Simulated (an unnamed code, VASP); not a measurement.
# Na2PbI4 at 2 levels of theory: results, times and hardware

The system is a periodic cell of composition Na2PbI4. A relaxation of cell and atoms at the r²SCAN+rVV10 level (7 atoms, 4×4×6 k mesh) needed 3.9 h in VASP, with 1 MPI rank on an AMD EPYC (Zen 5).

Starting cell: 7 atoms, edges of 8.821, 8.821 and 4.165 Å, angles of 76.4°, 76.4° and 55.3°, 36.71 Å³ per atom. Relaxation of cell and atoms, run with VASP 6.6.1. Settings: plane waves to 550 eV with PAW (I, Na_pv, Pb_d); a 4×4×6 k mesh; no spin polarisation. r²SCAN+rVV10 took 3.9 h with 1 MPI rank on an AMD EPYC (Zen 5). Result: relaxed volume 37.10 Å³/atom, gap 2.45 eV.

The time of r²SCAN+rVV10 includes a first relaxation with PBE, which took 34 min.

Starting cell: 7 atoms, space group P1, edges of 8.819, 8.830 and 4.195 Å, angles of 75.9°, 75.2° and 55.2°, 36.73 Å³ per atom. Relaxation of cell and atoms, run with the unnamed code. Further output: fields on a grid. Settings: plane waves to 420 eV with PAW; a 4×4×4 k mesh; no spin polarisation; PBEsol. Result: relaxed volume 36.71 Å³/atom, gap 2.10 eV.

Each step of the r²SCAN+rVV10 run was launched with `mpirun -np 1 vasp_std > vasp.out`.

Each time is the wall time of a single run on a host shared with other jobs, which makes it rough. The unnamed code was a development build of December 2026. Gaps are read on the k mesh, which can miss the band edges. The results hold for the settings shown, and need not be converged.
